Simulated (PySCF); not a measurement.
# Timings for YbH8O4: revPBE and M06-L

YbH8O4 has 13 atoms, and is taken here with a charge of +2 and with spin multiplicity 1. A run at the M06-L level (127 basis functions) took 15 s in PySCF, on 2 threads of an Arm Neoverse V1, building on an earlier run.

Neighbour distances: Yb–O 2.42 Å, O–H 0.97 Å. Single points with forces, computed with PySCF 2.14.0. Settings: Yb lcecp-0-SVP with ECP60, O def2-SVP, H def2-SVP (127 functions); density fitting; 14 f electrons in the core, outside the multiplicity; started from an earlier run. Hardware for each run: 2 threads of an Arm Neoverse V1.

| Method | Energy (hartree) | HOMO–LUMO gap (eV) | Wall time |
| --- | --- | --- | --- |
| revPBE | −338.00840 | 6.99 | 8.9 s |
| M06-L | −338.06570 | 8.25 | 15 s |

No ratio is drawn from the two times, because of a start from an earlier run.

The M06-L run was launched with `OMP_NUM_THREADS=2 python run.py`.

Times are wall-clock times, each measured once on a shared host, where other jobs can slow it. The results hold for the settings shown, and need not be converged.
